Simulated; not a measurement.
# How long does CCSD(T) take for NaSiNH3?

NaSiNH3 has 6 atoms, and is taken here as neutral and with spin multiplicity 2. A run at the CCSD(T)/def2-TZVPP level (147 basis functions) finished in 80 s, on 2 threads of an Arm Neoverse V2.

Neighbour distances include: Na–Si 3.19 Å, Si–N 1.65 Å, Na–N 2.19 Å, Na–H 2.26 to 2.30 Å. Single points, computed with an electronic-structure code. Settings: def2-TZVPP (147 functions); unrestricted. Each run used 2 threads of an Arm Neoverse V2.

| Method | Energy (hartree) | Correlation energy (hartree) | Wall time | Notes |
| --- | --- | --- | --- | --- |
| PBE-D4 | −507.99674 | – | 4.1 s |  |
| r²SCAN-D4 | −508.23433 | – | 9.5 s |  |
| B3LYP-D4 | −508.36984 | – | 4.8 s |  |
| PBE0-D4 | −508.03172 | – | 5.5 s |  |
| ωB97M-V | −508.25533 | – | 18 s |  |
| CCSD(T) | −507.51191 | −0.55666 | 80 s | 7 frozen orbitals |

No ratio to PBE-D4 is drawn for the higher levels, because of different settings or searches for a lower state.

The CCSD(T) run was launched with `dft run in.yaml --threads 2 --pin off --events-out ev --progress --plain --max-ram 4352MiB`.

Times are wall-clock times, each measured once on a shared host, where other jobs can slow it. The times of the program are those of a development build of December 2026. Unless noted, its times include a search for a lower state from other starts. The results hold for the settings shown, and need not be converged.
